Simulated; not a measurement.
GeSiH4F2 at 4 levels of theory: results, times and hardware

GeSiH4F2 has 8 atoms, and is taken here with a charge of +1 and with spin multiplicity 2. A run at the r²SCANh-D3(BJ)-ATM/STO-3G level (41 basis functions) took 2.8 s, on 4 threads of an Arm Neoverse V2. Every run below took under ten seconds.

Neighbour distances include: Ge–Si 2.39 Å, Ge–F 1.75 Å, Si–F 1.60 Å, Ge–H 1.54 Å. Single points, computed with an electronic-structure code. Each run used 4 threads of an Arm Neoverse V2.

Method  Basis                        Energy (hartree)  Wall time  Notes
BLYP    def2-mTZVPP (131 functions)  −2568.42185       2.7 s      unrestricted
wPBEh   def2-mTZVPP (131 functions)  −2567.82252       6.5 s      restricted open-shell; also forces
HF      def2-TZVPD (213 functions)   −2565.32564       7.0 s      unrestricted

No ratio to BLYP/def2-mTZVPP is drawn for wPBEh/def2-mTZVPP or HF/def2-TZVPD, since the runs differ in settings.

Another geometry was used too. Neighbour distances include: Ge–Si 2.83 Å, Ge–F 1.80 Å, Si–F 1.30 Å, Ge–H 1.17 to 1.54 Å. The geometry need not be a minimum. Single point, computed with an electronic-structure code. Settings: STO-3G (41 functions); restricted open-shell. r²SCANh-D3(BJ)-ATM took 2.8 s on 4 threads of an Arm Neoverse V2. Result: energy −2537.98102 hartree.

The r²SCANh-D3(BJ)-ATM/STO-3G run was launched with:
    dft run in.yaml --threads 4 --pin off --events-out ev --progress --plain --max-ram 10444MiB

Each time is the wall time of a single run on a host shared with other jobs, which makes it rough. The times of the program are those of a development build of December 2026. Unless noted, its times include a search for a lower state from other starts. The results hold for the settings shown, and need not be converged.
